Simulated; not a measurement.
# The cost of calculations on TaW5

The system is a crystal of composition TaW5. A run at the r²SCAN level (6 atoms, 12×12×4 k mesh) took 5.5 min, on 1 thread of an Intel Xeon at 2.5 GHz (Skylake/Cascade Lake). Every run below took under ten minutes.

Cell: 6 atoms, space group P4/mmm, edges of 3.198, 3.198 and 9.633 Å, angles of 90°, 16.43 Å³ per atom. Single points with forces and stress, run with an electronic-structure code. Settings: no spin polarisation.
- PBE (plane waves to 420 eV with PAW; 6×6×2 mesh): 1.4 s on 4 threads of an Intel Xeon Platinum 8259CL (Cascade Lake); no gap, pressure −0.6 GPa, largest force 0.026 eV/Å
- r²SCAN (plane waves to 500 eV with PAW; 12×12×4 mesh; also bands on a path, DOS, Bader charges and populations): 5.5 min on 1 thread of an Intel Xeon at 2.5 GHz (Skylake/Cascade Lake); no gap, pressure −4.1 GPa, largest force 0.088 eV/Å

No ratio is drawn from the two times, since the runs differ in hardware and settings.

The r²SCAN run was launched with `dft run input.yaml --threads 1 --pin off --max-ram 2560MiB --backend cpu --events-out ev --progress --plain --runs-dir out`.

Each time is the wall time of a single run on a host shared with other jobs, which makes it rough. The times of the program are those of a development build of December 2026. Results belong to these settings; their convergence is not shown here.
